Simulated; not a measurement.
# Timings for CaHf31O63: PBE, HSE06 and more

The system is a supercell of composition CaHf31O63 with a charge of −1 per cell. A run at the HSE06 level (95 atoms, 1×1×1 k mesh) needed 2.2 min, on one NVIDIA H100 GPU and 4 threads of an AMD EPYC 7R13 (Zen 3), building on an earlier run.

Cell: 95 atoms, edges of 10.323, 10.425 and 10.705 Å, angles of 90°, 99.7° and 90°, 11.96 Å³ per atom. Single points with forces, computed with an electronic-structure code. Settings: spin-polarised; total moment held. Each run used one NVIDIA H100 GPU and 4 threads of an AMD EPYC 7R13 (Zen 3).

| Method | Basis | k mesh | Gap (eV) | Largest force (eV/Å) | Net moment (μB) | Wall time | Notes |
| --- | --- | --- | --- | --- | --- | --- | --- |
| PBE | PAW (an earlier set), 420 eV | 2×2×2 shifted | 1.22 | 0.043 | 1.00 | 46 s | started from an earlier run; also populations, field gradients and analysis of states |
| r²SCAN | PAW (an earlier set), 500 eV | 1×1×1 | 1.57 | 0.236 | 1.00 | 20 s |  |
| HSE06 | PAW (an earlier set), 420 eV | 1×1×1 | 2.16 | 0.283 | 1.00 | 2.2 min | started from an earlier run; also populations, field gradients and analysis of states |

No ratio to PBE is drawn for r²SCAN or HSE06, since the runs differ in settings.

Each time is the wall time of a single run on a shared host, where other jobs can slow it. Other jobs may have used the GPU too. The times of the program are those of a development build of December 2026. With spin, its times can include a search for a lower state. Gaps lie between the cell's highest filled and lowest empty level on the k mesh. Results belong to these settings; their convergence is not shown here.
